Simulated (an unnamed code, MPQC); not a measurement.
# RbI: results and run times by method

RbI has 2 atoms, and is taken here with a charge of −1 and with spin multiplicity 2. A run at the CCSD(T)/def2-TZVP level (83 basis functions) needed 1.8 min in the unnamed code, on 1 thread of an Arm Neoverse N1. Every run below took under five minutes.

Neighbour distances: Rb–I 3.18 Å. Single point, run with the unnamed code. Settings: def2-TZVP (83 functions); unrestricted; core potential. CCSD(T) (4 frozen orbitals) took 1.8 min on 1 thread of an Arm Neoverse N1. Result: energy −321.13424 hartree, correlation energy −0.56079 hartree.

The geometry is the same as above. Single point, run with MPQC 2.3.1. Settings: STO-3G (49 functions); unrestricted; started from an earlier run. BHLYP took 17 s on 1 thread of an Intel Xeon Platinum 8488C (Sapphire Rapids). Result: energy −9762.13805 hartree.

The CCSD(T)/def2-TZVP run was launched with `dft run in.yaml --threads 1 --pin off --max-ram 3480MiB --events-out events.jsonl --progress --plain --runs-dir runs`.

Each time is the wall time of a single run on a shared host, where other jobs can slow it. The unnamed code was a development build of December 2026, and later builds may differ in speed. Unless noted, its times include a search for a lower state from other starts. The results hold for the settings shown, and need not be converged.
